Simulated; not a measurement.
# The cost of calculations on NbWMo

The system is a crystal of composition NbWMo. A run at the r²SCAN level (3 atoms, 10×10×10 k mesh) finished in 17 s, on 2 threads of an Arm Neoverse V2. Every run below took under five minutes.

Cell: 3 atoms, space group Fmm2, edges of 7.178, 6.995 and 2.782 Å, angles of 82.4°, 75° and 22.6°, 16.55 Å³ per atom. Single points with forces and stress, computed with an electronic-structure code. Settings: a 10×10×10 k mesh; no spin polarisation. Hardware for each run: 2 threads of an Arm Neoverse V2.

| Method | Basis | Gap (eV) | Pressure (GPa) | Largest force (eV/Å) | Wall time | Notes |
| --- | --- | --- | --- | --- | --- | --- |
| LDA | all-electron LAPW | none | −11.7 | 0.139 | 2.1 min | also bands on a path |
| PBEsol | all-electron LAPW | none | −7.1 | 0.174 | 2.1 min | also bands on a path |
| r²SCAN | PAW, 500 eV | none | −2.3 | 0.157 | 17 s |  |

No ratio to LDA is drawn for r²SCAN, since the runs differ in settings.

The r²SCAN run was launched with `dft run input.yaml --threads 2 --pin off --max-ram 5632MiB --backend cpu --events-out ev --progress --plain --runs-dir out`.

Times are wall-clock times, each measured once on a host shared with other jobs, which makes it rough. The program was a development build of December 2026, and later builds may differ in speed. The results hold for the settings shown, and need not be converged.
